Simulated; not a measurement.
# C2H2FS: results and run times by method

C2H2FS (SMILES FC1=[S+]C1) has 6 atoms, and is taken here with a charge of +1 and with spin multiplicity 1. A run at the CCSD(T)/def2-TZVPP level (163 basis functions) finished in 1.7 min, on 1 thread of an AMD EPYC (Zen 3).

Neighbour distances: C–S 1.62 to 1.98 Å, C–F 1.27 Å, C–C 1.44 Å, C–H 1.09 Å. Single points, run with an electronic-structure code. Each one ran with 1 thread of an AMD EPYC (Zen 3).

| Method | Basis | Energy (hartree) | Correlation energy (hartree) | HOMO–LUMO gap (eV) | Wall time | Notes |
| --- | --- | --- | --- | --- | --- | --- |
| PBE0 | def2-TZVPD (178 functions) | −574.83350 | – | 6.25 | 17 s | also forces |
| CCSD(T) | def2-TZVPP (163 functions) | −574.36595 | −0.77874 | – | 1.7 min | 8 frozen orbitals |

No cost ratio is given, since the runs differ in settings.

Another geometry was used too. Neighbour distances: C–S 1.63 to 1.89 Å, C–F 1.27 Å, C–C 1.44 Å, C–H 1.09 Å. Single point, run with an electronic-structure code. Settings: def2-SVP (70 functions); no search from other starts. r²SCAN-D4 took 3.6 s on 1 thread of an AMD EPYC (Zen 3). Result: energy −574.69394 hartree.

The CCSD(T)/def2-TZVPP run was launched with `dft run input.yaml --threads 1 --pin off --max-ram 2610MiB --events-out events.jsonl --progress --plain --runs-dir runs`.

Each time is the wall time of a single run on a shared host, where other jobs can slow it. The times of the program are those of a development build of December 2026. Unless noted, its times include a search for a lower state from other starts. The results hold for the settings shown, and need not be converged.
